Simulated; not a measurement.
# The cost of calculations on GeSiH4

GeSiH4 has 6 atoms, and is taken here with a charge of +1 and with spin multiplicity 2. A run at the CCSDT(Q)/cc-pVDZ level (65 basis functions) finished in 94 s, on 1 thread of an Intel Xeon Platinum 8259CL (Cascade Lake). Every run below took under five minutes.

Neighbour distances: Ge–Si 2.43 Å, Ge–H 1.54 to 1.55 Å, Si–H 1.53 Å. Single points, run with an electronic-structure code. Settings: cc-pVDZ (65 functions). Hardware for each run: 1 thread of an Intel Xeon Platinum 8259CL (Cascade Lake).

| Method | Energy (hartree) | Correlation energy (hartree) | Wall time | Notes |
| --- | --- | --- | --- | --- |
| BLYP | −2368.51755 | – | 2.4 s | unrestricted |
| PBE | −2367.99526 | – | 2.4 s | unrestricted |
| r²SCAN | −2368.42412 | – | 5.0 s | unrestricted |
| HF | −2366.23419 | – | 2.1 s | unrestricted |
| B3LYP | −2368.53815 | – | 3.5 s | unrestricted |
| PBE0 | −2368.08037 | – | 3.6 s | unrestricted |
| ωB97M-V | −2368.31535 | – | 13 s | unrestricted |
| PBE-QIDH | −2367.59400 | – | 3.8 s | 19 frozen orbitals; unrestricted |
| MP2 | −2366.41191 | −0.17772 | 3.4 s | 14 frozen orbitals; unrestricted; no search from other starts |
| RPA@PBE | −2366.55529 | −0.35782 | 4.5 s | 19 frozen orbitals; unrestricted |
| SC-NEVPT2(9,9) | −2366.39374 | – | 13 s | frozen core; restricted open-shell |
| CCSD(T) | −2366.44079 | −0.20661 | 7.0 s | 19 frozen orbitals; unrestricted |
| CCSDT(Q) | −2366.44235 | −0.20816 | 94 s | 19 frozen orbitals; unrestricted |

No ratio to PBE is drawn for the higher levels, because of different settings or searches for a lower state. CCSDT(Q) lies 1.56 millihartree below CCSD(T).

The CCSDT(Q) run was launched with `dft run in.yaml --threads 1 --pin off --events-out ev --progress --plain --max-ram 2393MiB`.

Each time is the wall time of a single run on a shared host, where other jobs can slow it. The times of the program are those of a development build of December 2026. Unless noted, its times include a search for a lower state from other starts. The results hold for the settings shown, and need not be converged.
